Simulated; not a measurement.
# How long does r²SCAN take for CHLiS?

CHLiS has 4 atoms, and is taken here as neutral and with spin multiplicity 1. A run at the r²SCAN-D4/def2-SVP level (46 basis functions) took 1.5 s, on 1 thread of an Arm Neoverse V1. Every run below took under ten seconds.

Neighbour distances: C–S 1.52 Å, Li–S 2.57 Å, Li–C 2.07 Å, Li–H 1.40 Å. Single points, run with an electronic-structure code. Hardware for each run: 1 thread of an Arm Neoverse V1.

| Method | Basis | Energy (hartree) | Wall time | Notes |
| --- | --- | --- | --- | --- |
| r²SCAN-D4 | def2-SVP (46 functions) | −444.05441 | 1.5 s | no search from other starts |
| HF | STO-3G (20 functions) | −438.38204 | 0.08 s |  |

No cost ratio is given, since the runs differ in settings.

The r²SCAN-D4/def2-SVP run was launched with `dft run input.yaml --threads 1 --pin off --max-ram 2610MiB --events-out events.jsonl --progress --plain --runs-dir runs`.

Each time is the wall time of a single run on a shared host, where other jobs can slow it. The program was a development build of December 2026, and later builds may differ in speed. Unless noted, its times include a search for a lower state from other starts. Results belong to these settings; their convergence is not shown here.
